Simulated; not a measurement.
# How long does PBE0 take for C3H6O3P2Ru?

C3H6O3P2Ru has 15 atoms, and is taken here with a charge of −1 and with spin multiplicity 2. A run at the PBE0-D4/def2-TZVPD level (411 basis functions) needed 8.5 s, on one NVIDIA H100 GPU and 2 threads of an AMD EPYC 7R13 (Zen 3). Every run below took under a minute.

Neighbour distances: Ru–P 2.32 to 2.33 Å, Ru–C 1.92 Å, C–O 1.17 Å, P–H 1.43 Å. Single points, computed with an electronic-structure code. Settings: unrestricted; no search from other starts; core potential.

| Method | Basis | Energy (hartree) | Wall time | Hardware | Notes |
| --- | --- | --- | --- | --- | --- |
| PBE-D4 | def2-TZVPD (411 functions) | −1120.88895 | 8.0 s | 1 × NVIDIA H100 + 2 threads, AMD EPYC 7R13 (Zen 3) | started from an earlier run |
| r²SCAN-D4 | def2-TZVPD (411 functions) | −1121.33969 | 7.0 s | 1 × NVIDIA H100 + 2 threads, AMD EPYC 7R13 (Zen 3) | started from an earlier run |
| HSE06 | def2-mTZVP (224 functions) | −1120.74306 | 33 s | 2 threads, AMD EPYC 7R13 (Zen 3) |  |
| PBE0-D4 | def2-TZVPD (411 functions) | −1120.85838 | 8.5 s | 1 × NVIDIA H100 + 2 threads, AMD EPYC 7R13 (Zen 3) |  |

No ratio to PBE-D4/def2-TZVPD is drawn for r²SCAN-D4/def2-TZVPD, HSE06/def2-mTZVP or PBE0-D4/def2-TZVPD, because of different hardware or settings or a start from an earlier run. The highest filled level lies above zero in at least one run, where the extra charge is then held only by the finite basis.

The PBE0-D4/def2-TZVPD run was launched with `dft run in.yaml --threads 2 --pin off --events-out ev --progress --plain --max-ram 32768MiB --backend cuda --devices 0, --max-vram 18GiB`.

Times are wall-clock times, each measured once on a host shared with other jobs, which makes it rough. Other jobs may have used the GPU too. The program was a development build of December 2026, and later builds may differ in speed. Results belong to these settings; their convergence is not shown here.
